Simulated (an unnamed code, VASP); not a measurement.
# Ga9As9: results and run times by method

The system is a supercell of composition Ga9As9. A run at the HSE06 level (18 atoms, 6×6×1 k mesh) needed 81 s in the unnamed code, on one NVIDIA H100 GPU and 2 threads of an AMD EPYC 7R13 (Zen 3).

Cell: 18 atoms, edges of 4.063, 4.063 and 29.861 Å, angles of 90°, 90° and 120°, 23.72 Å³ per atom. Single points, computed with the unnamed code. Settings: plane waves to 420 eV with PAW (an earlier set); no spin polarisation. Each one ran with one NVIDIA H100 GPU and 2 threads of an AMD EPYC 7R13 (Zen 3).

| Method | k mesh | Gap (eV) | Wall time | Notes |
| --- | --- | --- | --- | --- |
| PBE-D3(BJ) | 9×9×1 | 0.16 | 16 s | also forces |
| HSE06 | 6×6×1 | 1.00 | 81 s |  |

No ratio is drawn from the two times, since the runs differ in settings.

Another structure of this composition: 18 atoms, edges of 3.992, 3.992 and 29.332 Å, angles of 90°, 90° and 120°, 22.49 Å³ per atom. Single point with forces, stress and fields on a grid, run with VASP 6.6.1. Settings: plane waves to 440 eV with PAW (As, Ga_d); a 9×9×2 k mesh; no spin polarisation. r²SCAN+rVV10 result: gap 1.02 eV, pressure 0.1 GPa.

r²SCAN+rVV10 includes a first step with PBE.

Each step of the r²SCAN+rVV10 run was launched with `mpirun -np 1 vasp_std > vasp.out`.

Each time is the wall time of a single run on a host shared with other jobs, which makes it rough. Other jobs may have used the GPU too. The unnamed code was a development build of December 2026, and later builds may differ in speed. Gaps lie between the cell's highest filled and lowest empty level on the k mesh. Results belong to these settings; their convergence is not shown here.
